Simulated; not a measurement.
# NaH2: results and run times by method

NaH2 has 3 atoms, and is taken here with a charge of +1 and with spin multiplicity 1. A run at the PBE0-D4/aug-cc-pVTZ level (96 basis functions) took 1.2 s, on 1 thread of an Arm Neoverse V2. Every run below took under ten seconds.

Neighbour distances: Na–H 2.26 Å. No bond of normal length joins NaH and H, which come within 1.40 Å. Single points with forces, computed with an electronic-structure code. Settings: aug-cc-pVTZ (96 functions).
- CAM-B3LYP-D4: 1.8 s on 1 thread of an Arm Neoverse V1; energy −163.15154 hartree
- PBE0-D4: 1.2 s on 1 thread of an Arm Neoverse V2; energy −163.06072 hartree

No ratio is drawn from the two times, since the runs differ in hardware.

The PBE0-D4 run was launched with `dft run input.yaml --threads 1 --pin off --max-ram 2560MiB --backend cpu --events-out ev --progress --plain --runs-dir out`.

Each time is the wall time of a single run on a host shared with other jobs, which makes it rough. The times of the program are those of a development build of December 2026. Unless noted, its times include a search for a lower state from other starts. The results hold for the settings shown, and need not be converged.
